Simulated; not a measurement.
What PBE and CCSD(T) cost for Si2O3

Si2O3 has 5 atoms, and is taken here with a charge of +1 and with spin multiplicity 2. A run at the CCSD(T)/def2-TZVPP level (177 basis functions) took 2.7 min, on 4 threads of an Arm Neoverse V1, building on an earlier run.

Neighbour distances: Si–O 1.55 to 1.87 Å. Single points, run with an electronic-structure code. Settings: unrestricted; no search from other starts. Each run used 4 threads of an Arm Neoverse V1.

Method     Basis                       Energy (hartree)  Correlation energy (hartree)  Wall time  Notes
PBE-D4     def2-TZVP (167 functions)   −803.98139        –                             2.4 s      started from an earlier run
r²SCAN-D4  def2-TZVP (167 functions)   −804.32876        –                             11 s       started from an earlier run
PBE0-D4    def2-TZVP (167 functions)   −803.99604        –                             8.0 s
CCSD(T)    def2-TZVPP (177 functions)  −803.20719        −0.88541                      2.7 min    13 frozen orbitals; started from an earlier run

No ratio to PBE-D4/def2-TZVP is drawn for r²SCAN-D4/def2-TZVP, PBE0-D4/def2-TZVP or CCSD(T)/def2-TZVPP, because of different settings or a start from an earlier run.

The CCSD(T)/def2-TZVPP run was launched with:
    dft run in.yaml --threads 4 --pin off --events-out ev --progress --plain --max-ram 4787MiB

Each time is the wall time of a single run on a host shared with other jobs, which makes it rough. The program was a development build of December 2026, and later builds may differ in speed. The results hold for the settings shown, and need not be converged.
